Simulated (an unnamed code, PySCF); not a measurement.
# C2H10BNSi: results and run times by method

C2H10BNSi (SMILES C[SiH2]B(C)N) has 15 atoms, and is taken here as neutral and with spin multiplicity 1. An NMR calculation at the PBE0/pcSseg-1 level (142 basis functions) took 15 s in PySCF, on 1 thread of an Arm Neoverse V1.

Neighbour distances include: Si–C 1.91 Å, B–Si 1.97 Å, B–N 1.38 Å, B–C 1.59 Å. NMR calculation with field gradients, computed with PySCF 2.14.0 (with in-house routines). Settings: pcSseg-1 (142 functions); density fitting. PBE0 took 15 s on 1 thread of an Arm Neoverse V1. Result: mean C shielding 186.7 ppm, mean H shielding 29.84 ppm, HOMO–LUMO gap 7.57 eV.

Neighbour distances at the start include: Si–C 1.87 Å, B–Si 1.93 Å, B–N 1.54 Å, B–C 1.59 Å. Geometry optimisation, run with the unnamed code. Settings: def2-SVP (124 functions); B3LYP. Result: energy −451.19975 hartree, dipole 2.09 D.

The B3LYP/def2-SVP run was launched with `dft run input.yaml --threads 2 --pin off --max-ram 3072MiB --backend cpu --events-out ev --progress --plain --runs-dir out`.

Times are wall-clock times, each measured once on a shared host, where other jobs can slow it. The results hold for the settings shown, and need not be converged.
